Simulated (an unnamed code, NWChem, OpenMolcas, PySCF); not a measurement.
GeSiH6O: results and run times by method

GeSiH6O (SMILES [SiH3][O][GeH3]) has 9 atoms, and is taken here as neutral and with spin multiplicity 1. A run at the CCSD(T)/def2-SVP level (94 basis functions) took 16 s in the unnamed code, on 1 thread of an Intel Xeon 6975P-C (Granite Rapids).

Neighbour distances: Ge–O 1.78 Å, Si–O 1.63 Å, Ge–H 1.53 to 1.54 Å, Si–H 1.48 to 1.49 Å. Single points, computed with the unnamed code. Settings: def2-SVP (94 functions). Each run used 1 thread of an Intel Xeon 6975P-C (Granite Rapids).

Method    Energy (hartree)  Correlation energy (hartree)  HOMO–LUMO gap (eV)  Wall time  Notes
PBE       −2444.38147       –                             6.07                4.2 s
SVWN5     −2440.04359       –                             5.85                2.8 s
r²SCAN    −2444.87607       –                             6.81                6.6 s
HF        −2442.28948       –                             15.46               2.0 s
B3LYP     −2445.02036       –                             8.01                5.1 s
r²SCAN0   −2444.84346       –                             8.93                11 s
ωB97M-V   −2444.76897       –                             12.63               32 s
PBE-QIDH  −2444.02018       –                             –                   6.6 s      15 frozen orbitals
MP2       −2442.81172       −0.52225                      –                   2.5 s      15 frozen orbitals
RPA@PBE   −2443.10092       −0.85942                      –                   8.4 s      15 frozen orbitals
CCSD(T)   −2442.85852       −0.56904                      –                   16 s       15 frozen orbitals

At the same numerical settings on the same kind of machine, PBE-QIDH took about 1.6 times as long as PBE, MP2 about 0.58 times and RPA@PBE about 2.0 times. A ratio under one can come from fewer iterations or a quieter host. No ratio to PBE is drawn for CCSD(T), since the runs differ in settings. MP2 gives 92 % of the correlation energy of CCSD(T).

The geometry is the same as above. Single points, computed with PySCF 2.14.0. Settings: def2-SVP (94 functions).

Method   Energy (hartree)  Correlation energy (hartree)  HOMO–LUMO gap (eV)  Dipole (D)  Hardware                         Notes
PBE      −2444.38147       –                             6.07                1.23        1 thread, Intel Xeon at 2.7 GHz
r²SCAN   −2444.87606       –                             6.81                1.29        1 thread, Intel Xeon at 2.7 GHz
HF       −2442.28948       –                             15.46               1.43        1 thread, Arm Neoverse V2        also forces
B3LYP    −2445.02037       –                             8.01                1.29        1 thread, Intel Xeon at 2.7 GHz
B2PLYP   −2444.37182       –                             –                   –           1 thread, Intel Xeon at 2.7 GHz  15 frozen orbitals
MP2      −2442.81172       −0.52225                      –                   –           1 thread, Arm Neoverse V2        15 frozen orbitals; also forces
CCSD(T)  −2442.85852       −0.56904                      –                   –           1 thread, Intel Xeon at 2.7 GHz  15 frozen orbitals

MP2 gives 92 % of the correlation energy of CCSD(T).

The geometry is the same as above. Single points, run with OpenMolcas 26.06. Settings: def2-SVP (94 functions). Each run used 1 thread of an AMD EPYC 7R43 (Zen 3).

Method   Energy (hartree)  Correlation energy (hartree)  HOMO–LUMO gap (eV)  Dipole (D)  Notes
PBE      −2444.38147       –                             6.07                1.23        also forces
r²SCAN   −2444.87596       –                             6.81                1.29        also forces
HF       −2442.28948       –                             15.46               1.43        also forces
PBE0     −2444.47604       –                             8.46                1.30        also forces
B2PLYP   −2444.37182       –                             –                   –           15 frozen orbitals
MP2      −2442.81172       −0.52225                      –                   –           15 frozen orbitals
CCSD(T)  −2442.85852       −0.56904                      –                   –           15 frozen orbitals

MP2 gives 92 % of the correlation energy of CCSD(T).

The geometry is the same as above. Single points, computed with NWChem 7.3.0. Settings: def2-SVP (94 functions). Hardware for each run: 1 thread of an Intel Xeon Platinum 8488C (Sapphire Rapids).

Method   Energy (hartree)  Correlation energy (hartree)  HOMO–LUMO gap (eV)  Dipole (D)  Notes
PBE      −2444.38148       –                             6.07                1.23        also forces
HF       −2442.28948       –                             15.46               1.43        also forces
PBE0     −2444.47604       –                             8.46                1.30        also forces
MP2      −2442.81172       −0.52225                      –                   –           15 frozen orbitals; also forces
CCSD(T)  −2442.85852       −0.56904                      –                   –           15 frozen orbitals

MP2 gives 92 % of the correlation energy of CCSD(T).

The CCSD(T) (unnamed code) run was launched with:
    dft run job.yaml --threads 1 --pin off --max-ram 3480MiB --events-out events.jsonl --progress --plain --runs-dir runs

Times are wall-clock times, each measured once on a host shared with other jobs, which makes it rough. The unnamed code was a development build of December 2026, and later builds may differ in speed. Unless noted, its times include a search for a lower state from other starts. Results belong to these settings; their convergence is not shown here.
